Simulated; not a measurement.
# How long does B3LYP take for AlSiH6O2F?

AlSiH6O2F has 11 atoms, and is taken here as neutral and with spin multiplicity 1. A geometry optimisation at the B3LYP-D4/def2-SVP level (108 basis functions) needed 62 s, on 2 threads of an Arm Neoverse V1.

Neighbour distances at the start include: Al–F 1.67 Å, Si–O 1.66 Å, Al–O 1.75 Å, Si–H 1.49 Å. No bond of normal length joins AlSiH4OF and H2O, which come within 2.21 Å. Geometry optimisation, computed with an electronic-structure code. Settings: def2-SVP (108 functions). B3LYP-D4 took 62 s on 2 threads of an Arm Neoverse V1. Result: energy −785.70782 hartree, dipole 3.90 D.

Neighbour distances at the start include: Al–F 1.68 Å, Si–O 1.64 Å, Al–O 1.70 Å, Si–H 1.49 Å. No bond of normal length joins AlSiH4OF and H2O, which come within 2.12 Å. Geometry optimisation, run with an electronic-structure code. Settings: 6-31G* (95 functions). r²SCAN-D4 took 55 s on 4 threads of an Arm Neoverse V2. Result: energy −785.79570 hartree, dipole 3.65 D.

The B3LYP-D4/def2-SVP run was launched with `dft run input.yaml --threads 2 --pin off --max-ram 3072MiB --backend cpu --events-out ev --progress --plain --runs-dir out`.

Times are wall-clock times, each measured once on a host shared with other jobs, which makes it rough. The program was a development build of December 2026, and later builds may differ in speed. Unless noted, its times include a search for a lower state from other starts. The results hold for the settings shown, and need not be converged.
